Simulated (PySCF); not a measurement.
# The cost of calculations on C3H10SSi

C3H10SSi (SMILES C[SiH2]CCS) has 15 atoms, and is taken here as neutral and with spin multiplicity 1. A run at the CCSD/pcseg-1 level (128 basis functions) needed 68 s in PySCF, on 1 thread of an Intel Xeon at 2.7 GHz. Every run below took under five minutes.

Neighbour distances include: C–S 1.83 Å, Si–C 1.90 to 1.91 Å, C–C 1.52 Å, S–H 1.33 Å. Single points, run with PySCF 2.14.0. Each run used 1 thread of an Intel Xeon at 2.7 GHz.

| Method | Basis | Energy (hartree) | Correlation energy (hartree) | HOMO–LUMO gap (eV) | Dipole (D) | Wall time | Notes |
| --- | --- | --- | --- | --- | --- | --- | --- |
| BP86 | 3-21G (73 functions) | −803.90920 | – | 5.65 | 2.25 | 31 s | also forces |
| TPSS | def2-SVP (128 functions) | −807.79712 | – | 5.55 | 1.77 | 1.8 min | also forces |
| HF | def2-SVP (128 functions) | −805.59175 | – | 13.56 | 1.82 | 22 s | also forces |
| B3LYP | 6-31G* (103 functions) | −808.02678 | – | 6.99 | 2.00 | 57 s | Cartesian functions; also forces |
| PBE0 | def2-SVP (128 functions) | −807.31144 | – | 7.37 | 1.78 | 68 s | also forces |
| CCSD | pcseg-1 (128 functions) | −806.54029 | −0.73309 | – | – | 68 s | 13 frozen orbitals |

On like hardware and at like settings, PBE0/def2-SVP took about 0.63 times as long as TPSS/def2-SVP. A ratio under one can come from fewer iterations or a quieter host. No ratio to TPSS/def2-SVP is drawn for B3LYP/6-31G* or CCSD/pcseg-1, since the runs differ in settings.

The CCSD/pcseg-1 run was launched with `OMP_NUM_THREADS=1 python job.py`.

Each time is the wall time of a single run on a shared host, where other jobs can slow it. The results hold for the settings shown, and need not be converged.
